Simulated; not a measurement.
The cost of calculations on B3SiH7S

B3SiH7S (SMILES BB1[BH2-][S+]1[SiH3]) has 12 atoms, and is taken here as neutral and with spin multiplicity 1. A run at the r²SCAN-D4/def2-SVP level (113 basis functions) finished in 0.80 s, on 2 threads of an AMD EPYC 9R45 (Zen 5). Every run below took under ten seconds.

Neighbour distances include: Si–S 2.16 Å, B–S 1.87 to 2.05 Å, B–B 1.57 to 1.62 Å, Si–H 1.46 Å. Single points, computed with an electronic-structure code. Each one ran with 2 threads of an AMD EPYC 9R45 (Zen 5).

Method     Basis                     Energy (hartree)  Wall time  Notes
r²SCAN-D4  def2-SVP (113 functions)  −766.00855        0.80 s     no search from other starts
HF         STO-3G (40 functions)     −755.95370        0.12 s

No ratio is drawn from the two times, since the runs differ in settings.

The r²SCAN-D4/def2-SVP run was launched with:
    dft run input.yaml --threads 2 --pin off --max-ram 4350MiB --events-out events.jsonl --progress --plain --runs-dir runs

Each time is the wall time of a single run on a shared host, where other jobs can slow it. The times of the program are those of a development build of December 2026. Unless noted, its times include a search for a lower state from other starts. The results hold for the settings shown, and need not be converged.
